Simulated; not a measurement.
# Timings for Ni2SeO: PBE and r²SCAN

The system is a crystal of composition Ni2SeO. A run at the r²SCAN level (4 atoms, 12×10×8 k mesh) needed 23 s, on 1 thread of an Intel Xeon 6975P-C (Granite Rapids). Every run below took under a minute.

Starting cell: 4 atoms, space group Pmmm, edges of 2.924, 3.482 and 5.611 Å, angles of 90°, 14.28 Å³ per atom. Relaxation of cell and atoms, computed with an electronic-structure code. Further output: populations. Settings: plane waves to 420 eV with PAW; a 5×4×3 k mesh; spin-polarised. PBE took 20 s on 1 thread of an Intel Xeon 6975P-C (Granite Rapids). Result: relaxed volume 14.69 Å³/atom, no gap.

Another cell: 4 atoms, space group Pmmm, edges of 2.955, 3.969 and 5.044 Å, angles of 90°, 14.79 Å³ per atom. Single point with forces and stress, run with an electronic-structure code. Settings: plane waves to 500 eV with PAW; a 12×10×8 k mesh; no spin polarisation. r²SCAN took 23 s on 1 thread of an Intel Xeon 6975P-C (Granite Rapids). Result: no gap, pressure −4.0 GPa, largest force 0.117 eV/Å.

The r²SCAN run was launched with `dft run input.yaml --threads 1 --pin off --max-ram 2560MiB --backend cpu --events-out ev --progress --plain --runs-dir out`.

Each time is the wall time of a single run on a shared host, where other jobs can slow it. The times of the program are those of a development build of December 2026. The 5×4×3 mesh is coarse, and a denser one would cost more. Some runs may not have reached the lowest state. The results hold for the settings shown, and need not be converged.
